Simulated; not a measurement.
# How long does CCSD(T) take for GeNH4?

GeNH4 has 6 atoms, and is taken here with a charge of −1 and with spin multiplicity 1. A run at the CCSD(T)/def2-TZVPPD level (159 basis functions) needed 16 s, on 2 threads of an Intel Xeon Platinum 8488C (Sapphire Rapids). Every run below took under a minute.

Neighbour distances: Ge–N 1.97 Å, Ge–H 1.62 to 1.64 Å, N–H 1.02 Å. Single points, run with an electronic-structure code. Settings: def2-TZVPPD (159 functions). Each one ran with 2 threads of an Intel Xeon Platinum 8488C (Sapphire Rapids).
- PBE-D4: 0.95 s; energy −2133.81360 hartree
- r²SCAN-D4: 1.6 s; energy −2134.15416 hartree
- B3LYP-D4: 1.4 s; energy −2134.25925 hartree
- PBE0-D4: 1.3 s; energy −2133.86830 hartree, HOMO–LUMO gap 4.35 eV
- ωB97M-V: 3.6 s; energy −2134.04802 hartree
- CCSD(T) (10 frozen orbitals): 16 s; energy −2132.69150 hartree, correlation energy −0.53931 hartree

With matching settings and hardware, ωB97M-V took about 2.2 times as long as r²SCAN-D4, and CCSD(T) about 9.7 times.

The CCSD(T) run was launched with `dft run in.yaml --threads 2 --pin off --events-out ev --progress --plain --max-ram 4352MiB`.

Times are wall-clock times, each measured once on a host shared with other jobs, which makes it rough. The program was a development build of December 2026, and later builds may differ in speed. Unless noted, its times include a search for a lower state from other starts. The results hold for the settings shown, and need not be converged.
